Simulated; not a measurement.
# What PBE and CCSD(T) cost for CBS2

CBS2 has 4 atoms, and is taken here with a charge of −1 and with spin multiplicity 1. A run at the CCSD(T)/def2-TZVPPD level (176 basis functions) took 30 s, on 2 threads of an Arm Neoverse V2. Every run below took under a minute.

Neighbour distances: S–S 2.00 Å, B–S 1.70 Å, B–C 1.42 Å. Single points, run with an electronic-structure code. Settings: def2-TZVPPD (176 functions). Hardware for each run: 2 threads of an Arm Neoverse V2.

| Method | Energy (hartree) | Correlation energy (hartree) | HOMO–LUMO gap (eV) | Wall time | Notes |
| --- | --- | --- | --- | --- | --- |
| PBE-D4 | −858.87787 | – | – | 3.5 s |  |
| r²SCAN-D4 | −859.19717 | – | – | 6.5 s |  |
| B3LYP-D4 | −859.33616 | – | – | 3.3 s |  |
| PBE0-D4 | −858.92513 | – | 2.27 | 2.7 s |  |
| ωB97M-V | −859.21750 | – | – | 19 s |  |
| CCSD(T) | −858.18611 | −0.65553 | – | 30 s | 12 frozen orbitals |

On like hardware and at like settings, r²SCAN-D4 took about 1.9 times as long as PBE-D4, ωB97M-V about 5.3 times and CCSD(T) about 8.7 times. The T1 diagnostic reaches 0.057, so coupled cluster is less dependable here than usual.

The CCSD(T) run was launched with `dft run in.yaml --threads 2 --pin off --events-out ev --progress --plain --max-ram 4352MiB`.

Times are wall-clock times, each measured once on a shared host, where other jobs can slow it. The program was a development build of December 2026, and later builds may differ in speed. Unless noted, its times include a search for a lower state from other starts. Results belong to these settings; their convergence is not shown here.
